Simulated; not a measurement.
# CH5AlBeSn at 2 levels of theory: results, times and hardware

CH5AlBeSn has 9 atoms, and is taken here as neutral and with spin multiplicity 1. A run at the r²SCAN-D4/def2-SVP level (92 basis functions) needed 5.1 s, on 1 thread of an Intel Xeon at 2.5 GHz (Skylake/Cascade Lake). Every run below took under ten seconds.

Neighbour distances include: Al–Sn 2.53 Å, Sn–C 2.38 Å, Be–Sn 2.88 Å, Al–C 2.08 Å. Single points, run with an electronic-structure code. Each one ran with 1 thread of an Intel Xeon at 2.5 GHz (Skylake/Cascade Lake).

| Method | Basis | Energy (hartree) | Wall time | Notes |
| --- | --- | --- | --- | --- |
| r²SCAN-D4 | def2-SVP (92 functions) | −512.40572 | 5.1 s | no search from other starts; core potential |
| HF | STO-3G (51 functions) | −6256.93578 | 1.9 s |  |

No cost ratio is given, since the runs differ in settings.

The r²SCAN-D4/def2-SVP run was launched with `dft run input.yaml --threads 1 --pin off --max-ram 2610MiB --events-out events.jsonl --progress --plain --runs-dir runs`.

Times are wall-clock times, each measured once on a host shared with other jobs, which makes it rough. The program was a development build of December 2026, and later builds may differ in speed. Unless noted, its times include a search for a lower state from other starts. Results belong to these settings; their convergence is not shown here.
